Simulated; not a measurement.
# BeBiNI2: results and run times by method

The system is a crystal of composition BeBiNI2. A run at the HSE06 level (5 atoms, 6×6×2 k mesh) finished in 14 min, on 1 thread of an Intel Xeon 6975P-C (Granite Rapids).

Cell: 5 atoms, space group P3m1, edges of 3.884, 3.884 and 10.239 Å, angles of 90°, 90° and 120°, 26.76 Å³ per atom. Single points, run with an electronic-structure code. Settings: no spin polarisation. Hardware for each run: 1 thread of an Intel Xeon 6975P-C (Granite Rapids).
- PBE (plane waves to 420 eV with PAW; 12×12×4 mesh; started from an earlier run; also analysis of states): 17 s; gap 0.61 eV
- r²SCAN (plane waves to 500 eV with PAW; 12×12×4 mesh; also forces and stress): 26 s; gap 0.82 eV, pressure −0.8 GPa, largest force 0.107 eV/Å
- HSE06 (plane waves to 420 eV with PAW; 6×6×2 mesh; also forces, stress, bands on a path, DOS and populations): 14 min; gap 1.16 eV, pressure −1.5 GPa, largest force 0.188 eV/Å

No ratio to PBE is drawn for r²SCAN or HSE06, since the runs differ in settings.

The HSE06 run was launched with `dft run input.yaml --threads 1 --pin off --max-ram 2560MiB --backend cpu --events-out ev --progress --plain --runs-dir out`.

Each time is the wall time of a single run on a host shared with other jobs, which makes it rough. The times of the program are those of a development build of December 2026. Gaps are read on the k mesh, which can miss the band edges. The results hold for the settings shown, and need not be converged.
